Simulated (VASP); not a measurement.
# Timings for Mg2YbSb2: PBE and r²SCAN

The system is a crystal of composition Mg2YbSb2. A run at the r²SCAN level (5 atoms, 5×5×3 k mesh) took 34 min in VASP, with 1 MPI rank on an AMD EPYC 7R13 (Zen 3).

Cell: 5 atoms, space group P-3m1, edges of 4.650, 4.650 and 7.540 Å, angles of 90°, 90° and 120°, 28.24 Å³ per atom. Single points with forces and stress, computed with VASP 6.6.1. Settings: no spin polarisation.

| Method | Basis | k mesh | Gap (eV) | Pressure (GPa) | Largest force (eV/Å) | Wall time | Hardware | Notes |
| --- | --- | --- | --- | --- | --- | --- | --- | --- |
| PBE | PAW (Mg, Sb, Yb), 600 eV | 9×9×5 | 0.06 | −0.6 | 0.218 | 7.5 min | 1 MPI rank, AMD EPYC 9R45 (Zen 5) |  |
| r²SCAN | PAW (Mg, Sb, Yb), 800 eV | 5×5×3 | 0.10 | −0.8 | 0.118 | 34 min | 1 MPI rank, AMD EPYC 7R13 (Zen 3) | also fields on a grid |

No cost ratio is given, since the runs differ in hardware and settings. The time of r²SCAN includes a first step with PBE, which took 6.7 min. A busy host probably lengthened the run of r²SCAN.

Each step of the r²SCAN run was launched with `mpirun -np 1 vasp_std > vasp.out`.

Each time is the wall time of a single run on a host shared with other jobs, which makes it rough. Gaps are read on the k mesh, which can miss the band edges. Results belong to these settings; their convergence is not shown here.
